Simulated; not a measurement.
# C6H6ClNO at 3 levels of theory: results, times and hardware

C6H6ClNO (SMILES C=CCc1cnc(Cl)o1) has 15 atoms, and is taken here as neutral and with spin multiplicity 1. A run at the CCSD(T)/def2-SVP level (160 basis functions) took 62 s, on 4 threads of an Arm Neoverse V1. Every run below took under five minutes.

Neighbour distances include: C–Cl 1.69 Å, C–O 1.34 to 1.37 Å, C–N 1.29 to 1.38 Å, C–C 1.33 to 1.50 Å. Single points, run with an electronic-structure code. Hardware for each run: 4 threads of an Arm Neoverse V1.
- MP2 (def2-TZVPP, 374 functions; 13 frozen orbitals): 14 s; energy −821.18294 hartree, correlation energy −1.57004 hartree
- CCSD(T) (def2-SVP, 160 functions; 13 frozen orbitals): 62 s; energy −820.41364 hartree, correlation energy −1.36965 hartree

No ratio is drawn from the two times, since the runs differ in settings.

Another geometry was used too. Neighbour distances include: C–Cl 1.68 Å, C–O 1.34 to 1.36 Å, C–N 1.29 to 1.37 Å, C–C 1.32 to 1.50 Å. Single point, computed with an electronic-structure code. Settings: def2-SVP (160 functions); no search from other starts. r²SCAN-D4 took 2.4 s on 4 threads of an Arm Neoverse V1. Result: energy −821.73556 hartree.

The CCSD(T)/def2-SVP run was launched with `dft run input.yaml --threads 4 --pin off --max-ram 7830MiB --events-out events.jsonl --progress --plain --runs-dir runs`.

Each time is the wall time of a single run on a shared host, where other jobs can slow it. The times of the program are those of a development build of December 2026. Unless noted, its times include a search for a lower state from other starts. Results belong to these settings; their convergence is not shown here.
